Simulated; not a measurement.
# Timings for KTlS2: PBEsol and r²SCAN

The system is a crystal of composition KTlS2. A relaxation of cell and atoms at the r²SCAN+rVV10 level (4 atoms, 6×6×6 k mesh) took 74 s, on 2 threads of an Arm Neoverse V2. Every run below took under ten minutes.

Starting cell: 4 atoms, space group R3m, edges of 8.616 Å, angles of 28.5°, 32.23 Å³ per atom. Relaxation of cell and atoms, computed with an electronic-structure code. Settings: plane waves to 500 eV with PAW; a 6×6×6 k mesh; no spin polarisation. r²SCAN+rVV10 took 74 s on 2 threads of an Arm Neoverse V2. Result: relaxed volume 32.13 Å³/atom, no gap.

Starting cell: 8 atoms, space group P1, edges of 17.066, 8.522 and 8.503 Å, angles of 28.4°, 28.3° and 28.6°, 30.98 Å³ per atom. Relaxation of cell and atoms, run with an electronic-structure code. Settings: plane waves to 420 eV with PAW; a 4×6×6 k mesh; no spin polarisation. PBEsol took 8.6 min on 2 threads of an Arm Neoverse V2. Result: relaxed volume 24.90 Å³/atom, gap 0.94 eV.

The r²SCAN+rVV10 run was launched with `dft run input.yaml --threads 2 --pin off --max-ram 2211MiB --backend cpu --events-out ev --progress --plain --runs-dir out`.

Each time is the wall time of a single run on a host shared with other jobs, which makes it rough. The times of the program are those of a development build of December 2026. Gaps are read on the k mesh, which can miss the band edges. The results hold for the settings shown, and need not be converged.
